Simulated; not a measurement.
# The cost of calculations on C2H6O

C2H6O (SMILES [CH2]C[OH2+]) has 9 atoms, and is taken here with a charge of +1 and with spin multiplicity 2. A run at the CCSD(T)/def2-SVP level (72 basis functions) needed 17 s, on 1 thread of an Intel Xeon at 2.5 GHz (Skylake/Cascade Lake).

Neighbour distances: C–O 1.58 Å, C–C 1.46 Å, O–H 0.98 Å, C–H 1.09 to 1.10 Å. Single points, run with an electronic-structure code. Settings: unrestricted. Hardware for each run: 1 thread of an Intel Xeon at 2.5 GHz (Skylake/Cascade Lake).

| Method | Basis | Energy (hartree) | Correlation energy (hartree) | Wall time | Notes |
| --- | --- | --- | --- | --- | --- |
| PBE0 | def2-TZVPD (168 functions) | −154.55997 | – | 15 s | also forces |
| MP2 | def2-TZVPP (177 functions) | −154.38170 | −0.55259 | 9.3 s | 3 frozen orbitals |
| CCSD(T) | def2-SVP (72 functions) | −154.14185 | −0.49455 | 17 s | 3 frozen orbitals |

No ratio to PBE0/def2-TZVPD is drawn for MP2/def2-TZVPP or CCSD(T)/def2-SVP, since the runs differ in settings.

Another geometry was used too. Neighbour distances: C–O 1.65 Å, C–C 1.42 Å, O–H 0.98 Å, C–H 1.08 to 1.09 Å. Single point, computed with an electronic-structure code. Settings: def2-SVP (72 functions); unrestricted; no search from other starts. r²SCAN-D4 took 7.0 s on 1 thread of an Intel Xeon at 2.5 GHz (Skylake/Cascade Lake). Result: energy −154.47169 hartree.

A busy host probably lengthened the run of r²SCAN-D4.

The CCSD(T)/def2-SVP run was launched with `dft run input.yaml --threads 1 --pin off --max-ram 2610MiB --events-out events.jsonl --progress --plain --runs-dir runs`.

Times are wall-clock times, each measured once on a host shared with other jobs, which makes it rough. The program was a development build of December 2026, and later builds may differ in speed. Unless noted, its times include a search for a lower state from other starts. The results hold for the settings shown, and need not be converged.
